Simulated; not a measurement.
# What PBE and PBE0 cost for CH3LiOSe

CH3LiOSe has 7 atoms, and is taken here as neutral and with spin multiplicity 1. A geometry optimisation at the PBE0-D4/def2-TZVP level (142 basis functions) needed 2.0 min, on 2 threads of an Arm Neoverse V2. Every run below took under five minutes.

Neighbour distances at the start include: Se–O 1.68 Å, C–Se 1.78 Å, Li–O 1.78 Å, C–H 1.10 Å. Geometry optimisation, computed with an electronic-structure code. Settings: def2-TZVP (142 functions). PBE0-D4 took 2.0 min on 2 threads of an Arm Neoverse V2. Result: energy −2523.76014 hartree, dipole 4.63 D.

Neighbour distances at the start include: Se–O 1.74 Å, C–Se 1.94 Å, Li–O 1.60 Å, C–H 1.09 Å. Geometry optimisation, computed with an electronic-structure code. Settings: def2-SVP (84 functions). PBE-D4 took 24 s on 2 threads of an Arm Neoverse V2. Result: energy −2523.22503 hartree, dipole 7.71 D.

The PBE0-D4/def2-TZVP run was launched with `dft run in.yaml --threads 2 --pin off --events-out ev --progress --plain --max-ram 4352MiB`.

Each time is the wall time of a single run on a shared host, where other jobs can slow it. The times of the program are those of a development build of December 2026. Unless noted, its times include a search for a lower state from other starts. The results hold for the settings shown, and need not be converged.
